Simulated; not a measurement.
What PBE and CCSD(T) cost for Zn3H6O6

Zn3H6O6 has 15 atoms, and is taken here as neutral and with spin multiplicity 1. A run at the CCSD(T)/def2-TZVP level (366 basis functions) needed 52 s, on one NVIDIA H100 GPU and 2 threads of an AMD EPYC 7R13 (Zen 3), building on an earlier run. Every run below took under a minute.

Neighbour distances: Zn–Zn 2.92 Å, Zn–O 1.79 to 1.95 Å, O–H 0.96 to 0.97 Å. Single points, computed with an electronic-structure code. Settings: no search from other starts.

Method     Basis                      Energy (hartree)  Correlation energy (hartree)  HOMO–LUMO gap (eV)  Dipole (D)  Wall time  Hardware                                            Notes
BLYP-D4    def2-TZVP (366 functions)  −5793.77136       –                             3.98                –           5.5 s      1 × NVIDIA H100 + 2 threads, AMD EPYC 7R13 (Zen 3)  started from an earlier run
PBE-D4     def2-TZVP (366 functions)  −5792.29704       –                             4.05                –           5.5 s      1 × NVIDIA H100 + 2 threads, AMD EPYC 7R13 (Zen 3)  started from an earlier run
r²SCAN-D4  def2-TZVP (366 functions)  −5793.32513       –                             4.75                –           6.0 s      1 × NVIDIA H100 + 2 threads, AMD EPYC 7R13 (Zen 3)  started from an earlier run
HF         def2-TZVP (366 functions)  −5786.51303       –                             13.57               –           7.5 s      1 × NVIDIA H100 + 2 threads, AMD EPYC 7R13 (Zen 3)  started from an earlier run
B3LYP-D4   6-31G (147 functions)      −5792.47551       –                             5.80                –           7.0 s      2 threads, AMD EPYC 7R13 (Zen 3)
PBE0-D4    def2-TZVP (366 functions)  −5792.35049       –                             6.57                1.84        12 s       1 × NVIDIA H100 + 2 threads, AMD EPYC 7R13 (Zen 3)  started from an earlier run; also forces
RPA@PBE    def2-TZVP (366 functions)  −5790.08152       −3.76563                      –                   –           6.0 s      1 × NVIDIA H100 + 2 threads, AMD EPYC 7R13 (Zen 3)  33 frozen orbitals; started from an earlier run
CCSD(T)    def2-TZVP (366 functions)  −5789.21501       −2.70192                      –                   –           52 s       1 × NVIDIA H100 + 2 threads, AMD EPYC 7R13 (Zen 3)  33 frozen orbitals; started from an earlier run

No ratio to PBE-D4/def2-TZVP is drawn for the higher levels, because of different hardware or settings or a start from an earlier run.

The CCSD(T)/def2-TZVP run was launched with:
    dft run in.yaml --threads 2 --pin off --events-out ev --progress --plain --max-ram 32768MiB --backend cuda --devices 0, --max-vram 18GiB

Times are wall-clock times, each measured once on a host shared with other jobs, which makes it rough. Other jobs may have used the GPU too. The times of the program are those of a development build of December 2026. The results hold for the settings shown, and need not be converged.
